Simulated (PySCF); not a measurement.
# C4ClFN2S: results and run times by method

C4ClFN2S (SMILES N#Cc1c(F)nsc1Cl) has 9 atoms, and is taken here as neutral and with spin multiplicity 1. A run at the PBE0/def2-SVP level (134 basis functions) finished in 12 s in PySCF, on 1 thread of an Arm Neoverse N1.

Neighbour distances include: N–S 1.62 Å, C–Cl 1.69 Å, C–S 1.73 Å, C–F 1.32 Å. NMR calculation, run with PySCF 2.14.0 (with in-house routines). Settings: pcSseg-1 (167 functions); density fitting; continuum solvent, benzene. ωB97X-D took 44 s on 1 thread of an Arm Neoverse N1. Result: mean C shielding 41.6 ppm, HOMO–LUMO gap 9.47 eV.

The geometry is the same as above. Single point, run with PySCF 2.14.0 (with in-house routines). Settings: def2-SVP (134 functions); density fitting; continuum solvent, benzene. PBE0 took 12 s on 1 thread of an Arm Neoverse N1. Result: energy −1218.89474 hartree, HOMO–LUMO gap 6.03 eV, dipole 4.06 D.

Times are wall-clock times, each measured once on a shared host, where other jobs can slow it. Results belong to these settings; their convergence is not shown here.
